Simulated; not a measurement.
Timings for MgCd: PBE, r²SCAN and more

The system is a crystal of composition MgCd. A run at the r²SCAN level (4 atoms, 10×8×8 k mesh) took 82 s, on 1 thread of an Arm Neoverse V1.

Cell: 4 atoms, space group Pmmn, edges of 3.215, 5.086 and 5.217 Å, angles of 90°, 21.32 Å³ per atom. Single points with forces and stress, computed with an electronic-structure code. Settings: no spin polarisation.

Method  Basis        k mesh  Gap (eV)  Pressure (GPa)  Largest force (eV/Å)  Wall time  Hardware                                             Notes
PBE     PAW, 420 eV  12×8×8  none      1.5             0.019                 2.4 min    1 thread, Intel Xeon Platinum 8259CL (Cascade Lake)  also analysis of states
PBEsol  PAW, 500 eV  10×8×8  none      −0.9            0.028                 54 s       1 thread, Arm Neoverse V1                            also Bader charges and fields on a grid
r²SCAN  PAW, 500 eV  10×8×8  none      0.0             0.019                 82 s       1 thread, Arm Neoverse V1                            also Bader charges and fields on a grid

No ratio to PBE is drawn for r²SCAN, since the runs differ in hardware and settings.

The r²SCAN run was launched with:
    dft run input.yaml --threads 1 --pin off --max-ram 2560MiB --backend cpu --events-out ev --progress --plain --runs-dir out

Each time is the wall time of a single run on a host shared with other jobs, which makes it rough. The times of the program are those of a development build of December 2026. The results hold for the settings shown, and need not be converged.
